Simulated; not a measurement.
CH5ClO2Si at 12 levels of theory: results, times and hardware

CH5ClO2Si has 10 atoms, and is taken here as neutral and with spin multiplicity 1. A run at the CCSD(T)/def2-TZVPP level (247 basis functions) needed 4.7 min, on 4 threads of an AMD EPYC. Every run below took under five minutes.

Neighbour distances include: Si–Cl 2.06 Å, Si–O 1.62 Å, C–O 1.41 Å, Si–H 1.47 Å. The geometry need not be a minimum. Single points, run with an electronic-structure code. Each one ran with 4 threads of an AMD EPYC.

Method     Basis                       Energy (hartree)  Correlation energy (hartree)  HOMO–LUMO gap (eV)  Wall time  Notes
BLYP-D4    def2-TZVPP (247 functions)  −941.46996        –                             –                   8.0 s
PBE-D4     def2-TZVPP (247 functions)  −940.95823        –                             –                   7.5 s
B97M-V     def2-TZVPP (247 functions)  −941.27085        –                             –                   21 s
r²SCAN-D4  def2-TZVPP (247 functions)  −941.35814        –                             –                   12 s
HF         STO-3G (38 functions)       −928.27941        –                             –                   0.41 s
B3LYP-D4   def2-TZVPP (247 functions)  −941.56110        –                             –                   11 s
PBE0-D4    def2-TZVPP (247 functions)  −941.03155        –                             9.42                11 s
ωB97M-V    def2-TZVPP (247 functions)  −941.40176        –                             –                   20 s
B2PLYP     def2-TZVPP (247 functions)  −941.12839        –                             –                   17 s       13 frozen orbitals
MP2        def2-QZVPP (461 functions)  −940.27059        −1.03645                      –                   46 s       13 frozen orbitals
RPA@PBE    def2-TZVPP (247 functions)  −940.67600        −1.53617                      –                   15 s       13 frozen orbitals
CCSD(T)    def2-TZVPP (247 functions)  −940.23583        −1.03349                      –                   4.7 min    13 frozen orbitals

At the same numerical settings on the same kind of machine, B2PLYP/def2-TZVPP took about 0.79 times as long as B97M-V/def2-TZVPP, RPA@PBE/def2-TZVPP about 0.71 times and CCSD(T)/def2-TZVPP about 13 times. A ratio under one can come from fewer iterations or a quieter host. No ratio to B97M-V/def2-TZVPP is drawn for MP2/def2-QZVPP, since the runs differ in settings.

The CCSD(T)/def2-TZVPP run was launched with:
    dft run in.yaml --threads 4 --pin off --events-out ev --progress --plain --max-ram 9574MiB

Each time is the wall time of a single run on a host shared with other jobs, which makes it rough. The times of the program are those of a development build of December 2026. Unless noted, its times include a search for a lower state from other starts. Results belong to these settings; their convergence is not shown here.
